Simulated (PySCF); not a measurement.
# How long does PBE0 take for C6H12N2?

C6H12N2 (SMILES NC1CCC2C(N)C12) has 20 atoms, and is taken here as neutral and with spin multiplicity 1. An NMR calculation at the PBE0/pcSseg-1 level (196 basis functions) took 44 s in PySCF, on 1 thread of an Arm Neoverse V1. Every run below took under a minute.

Neighbour distances: C–N 1.43 to 1.46 Å, C–C 1.50 to 1.54 Å, N–H 1.01 Å, C–H 1.08 to 1.11 Å. NMR calculations, computed with PySCF 2.14.0 (with in-house routines). Settings: density fitting. Each one ran with 1 thread of an Arm Neoverse V1.

| Method | Basis | Mean C shielding (ppm) | Mean H shielding (ppm) | HOMO–LUMO gap (eV) | Wall time | Notes |
| --- | --- | --- | --- | --- | --- | --- |
| B97-D | ANO-RCC-VDZP (172 functions) | 147.1 | 30.25 | 4.78 | 56 s | continuum solvent, dimethylsulfoxide |
| PBE0 | pcSseg-1 (196 functions) | 148.3 | 30.28 | 7.44 | 44 s | also field gradients |
| WP04 | 3-21G (96 functions) | 164.6 | 32.03 | 8.05 | 13 s | continuum solvent, chloroform; also field gradients |

No ratio to B97-D/ANO-RCC-VDZP is drawn for PBE0/pcSseg-1 or WP04/3-21G, since the runs differ in settings.

Each time is the wall time of a single run on a shared host, where other jobs can slow it. Results belong to these settings; their convergence is not shown here.
